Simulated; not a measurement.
What LDA and r²SCAN cost for W14Si

The system is a supercell of composition W14Si. A run at the r²SCAN level (15 atoms, 3×3×3 k mesh) finished in 7.4 s, on 8 threads of an Arm Neoverse V1. Every run below took under ten seconds.

Cell: 15 atoms, edges of 6.368 Å, angles of 90°, 17.22 Å³ per atom. Single points with forces, computed with an electronic-structure code. Settings: a 3×3×3 k mesh; no spin polarisation. Hardware for each run: 8 threads of an Arm Neoverse V1.

Method  Basis                         Gap (eV)  Largest force (eV/Å)  Wall time
LDA     PAW (an earlier set), 420 eV  none      0.211                 3.9 s
PBEsol  PAW (an earlier set), 420 eV  none      0.114                 3.8 s
r²SCAN  PAW (an earlier set), 500 eV  none      0.155                 7.4 s

No ratio to LDA is drawn for r²SCAN, since the runs differ in settings.

The r²SCAN run was launched with:
    dft run input.yaml --threads 8 --pin off --max-ram 19783MiB --backend cpu --events-out ev --progress --plain --runs-dir out

Times are wall-clock times, each measured once on a host shared with other jobs, which makes it rough. The times of the program are those of a development build of December 2026. The results hold for the settings shown, and need not be converged.
